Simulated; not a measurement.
What PBE and r²SCAN cost for BaPb

The system is a crystal of composition BaPb. A relaxation of cell and atoms at the r²SCAN level (2 atoms, 14×14×10 k mesh) finished in 1.7 min, on 1 thread of a virtual AMD Turin (Zen 5). Every run below took under five minutes.

Starting cell: 2 atoms, space group P4/mmm, edges of 4.039, 4.039 and 5.294 Å, angles of 90°, 43.17 Å³ per atom. Relaxations of cell and atoms, computed with an electronic-structure code. Settings: a 14×14×10 k mesh; no spin polarisation.

Method  Basis        Relaxed volume (Å³/atom)  Gap (eV)  Wall time  Hardware
PBE     PAW, 420 eV  38.83                     none      35 s       1 thread, AMD EPYC 9R45 (Zen 5)
r²SCAN  PAW, 500 eV  38.10                     none      1.7 min    1 thread, virtual AMD Turin (Zen 5)

No ratio is drawn from the two times, since the runs differ in hardware and settings.

The r²SCAN run was launched with:
    dft run input.yaml --threads 1 --pin off --max-ram 3072MiB --backend cpu --events-out ev --progress --plain --runs-dir out

Each time is the wall time of a single run on a host shared with other jobs, which makes it rough. The times of the program are those of a development build of December 2026. Results belong to these settings; their convergence is not shown here.
